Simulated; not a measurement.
The cost of calculations on Zn34AsO36

The system is a supercell of composition Zn34AsO36 with a charge of +1 per cell. A run at the HSE06 level (71 atoms, 1×1×1 k mesh) took 3.7 min, on 8 threads of an Intel Xeon at 2.5 GHz (Skylake/Cascade Lake), building on an earlier run. Every run below took under five minutes.

Cell: 71 atoms, edges of 9.840, 9.840 and 10.588 Å, angles of 90°, 90° and 120°, 12.50 Å³ per atom. Single points with forces, computed with an electronic-structure code. Settings: no spin polarisation. Each one ran with 8 threads of an Intel Xeon at 2.5 GHz (Skylake/Cascade Lake).

Method  Basis                         k mesh         Gap (eV)  Largest force (eV/Å)  Wall time  Notes
PBE     PAW (an earlier set), 420 eV  2×2×2 shifted  1.33      0.188                 95 s       started from an earlier run; also populations and analysis of states
r²SCAN  PAW (an earlier set), 500 eV  2×2×2 shifted  1.69      0.466                 2.8 min
HSE06   PAW (an earlier set), 420 eV  1×1×1          2.08      0.947                 3.7 min    started from an earlier run; also populations and analysis of states

No ratio to PBE is drawn for r²SCAN or HSE06, since the runs differ in settings.

The HSE06 run was launched with:
    dft run input.yaml --threads 8 --pin off --max-ram 19783MiB --backend cpu --events-out ev --progress --plain --runs-dir out

Each time is the wall time of a single run on a host shared with other jobs, which makes it rough. The times of the program are those of a development build of December 2026. Gaps lie between the cell's highest filled and lowest empty level on the k mesh. The 1×1×1 mesh is coarse, and a denser one would cost more. The results hold for the settings shown, and need not be converged.
